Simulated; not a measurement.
# Ge2H4 at 11 levels of theory: results, times and hardware

Ge2H4 has 6 atoms, and is taken here as neutral and with spin multiplicity 5, which need not be its ground state. A run at the CCSDT(Q)/cc-pVTZ level (142 basis functions) needed 2.3 min, on one NVIDIA H100 GPU and 2 threads of an AMD EPYC 7R13 (Zen 3). Every run below took under five minutes.

Neighbour distances: Ge–Ge 2.42 Å, Ge–H 1.53 to 1.55 Å. Single points, run with an electronic-structure code.

| Method | Basis | Energy (hartree) | Correlation energy (hartree) | Wall time | Hardware | Notes |
| --- | --- | --- | --- | --- | --- | --- |
| PBE | cc-pVTZ (142 functions) | −4155.54920 | – | 20 s | 1 × NVIDIA H100 + 2 threads, AMD EPYC 7R13 (Zen 3) | unrestricted |
| r²SCAN | cc-pVTZ (142 functions) | −4156.16771 | – | 23 s | 1 × NVIDIA H100 + 2 threads, AMD EPYC 7R13 (Zen 3) | unrestricted |
| HF | cc-pVTZ (142 functions) | −4152.86468 | – | 16 s | 1 thread, AMD EPYC 7R13 (Zen 3) | unrestricted |
| B3LYP | cc-pVTZ (142 functions) | −4156.27951 | – | 14 s | 1 × NVIDIA H100 + 2 threads, AMD EPYC 7R13 (Zen 3) | unrestricted |
| PBE0 | cc-pVTZ (142 functions) | −4155.65823 | – | 13 s | 1 × NVIDIA H100 + 2 threads, AMD EPYC 7R13 (Zen 3) | unrestricted |
| ωB97M-V | cc-pVTZ (142 functions) | −4155.92780 | – | 16 s | 1 × NVIDIA H100 + 2 threads, AMD EPYC 7R13 (Zen 3) | unrestricted |
| B2PLYP | cc-pVTZ (142 functions) | −4155.34325 | – | 13 s | 1 × NVIDIA H100 + 2 threads, AMD EPYC 7R13 (Zen 3) | 28 frozen orbitals; unrestricted |
| MP2 | cc-pVDZ (74 functions) | −4152.87207 | −0.16148 | 2.5 s | 1 thread, Intel Xeon Platinum 8375C (Ice Lake) | 28 frozen orbitals; restricted open-shell; no search from other starts |
| RPA@PBE | cc-pVTZ (142 functions) | −4153.24359 | −0.43430 | 20 s | 1 × NVIDIA H100 + 2 threads, AMD EPYC 7R13 (Zen 3) | 28 frozen orbitals; unrestricted |
| CCSD(T) | cc-pVTZ (142 functions) | −4153.10643 | −0.24170 | 23 s | 1 × NVIDIA H100 + 2 threads, AMD EPYC 7R13 (Zen 3) | 28 frozen orbitals; unrestricted |
| CCSDT(Q) | cc-pVTZ (142 functions) | −4153.10852 | −0.24379 | 2.3 min | 1 × NVIDIA H100 + 2 threads, AMD EPYC 7R13 (Zen 3) | 28 frozen orbitals; unrestricted |

No ratio to PBE/cc-pVTZ is drawn for the higher levels, because of different hardware or settings or searches for a lower state. CCSDT(Q)/cc-pVTZ lies 2.09 millihartree below CCSD(T)/cc-pVTZ.

The CCSDT(Q)/cc-pVTZ run was launched with `dft run in.yaml --threads 2 --pin off --events-out ev --progress --plain --max-ram 24576MiB --backend cuda --devices 0, --max-vram 18GiB`.

Times are wall-clock times, each measured once on a shared host, where other jobs can slow it. Other jobs may have used the GPU too. The program was a development build of December 2026, and later builds may differ in speed. Unless noted, its times include a search for a lower state from other starts. The results hold for the settings shown, and need not be converged.
